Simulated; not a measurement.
# Re3N: results and run times by method

The system is a crystal of composition Re3N. A relaxation of cell and atoms at the r²SCAN level (4 atoms, 18×18×8 k mesh) took 4.8 min, on 1 thread of an Arm Neoverse V1.

Starting cell: 4 atoms, space group P-6m2, edges of 2.822, 2.822 and 7.148 Å, angles of 90°, 90° and 120°, 12.33 Å³ per atom. Relaxations of cell and atoms, computed with an electronic-structure code. Settings: an 18×18×8 k mesh; no spin polarisation.

| Method | Basis | Relaxed volume (Å³/atom) | Gap (eV) | Wall time | Hardware |
| --- | --- | --- | --- | --- | --- |
| PBE | PAW, 420 eV | 12.42 | none | 3.1 min | 1 thread, Arm Neoverse N1 |
| r²SCAN | PAW, 500 eV | 12.21 | none | 4.8 min | 1 thread, Arm Neoverse V1 |

No cost ratio is given, since the runs differ in hardware and settings.

The r²SCAN run was launched with `dft run input.yaml --threads 1 --pin off --max-ram 2560MiB --backend cpu --events-out ev --progress --plain --runs-dir out`.

Each time is the wall time of a single run on a host shared with other jobs, which makes it rough. The program was a development build of December 2026, and later builds may differ in speed. Results belong to these settings; their convergence is not shown here.
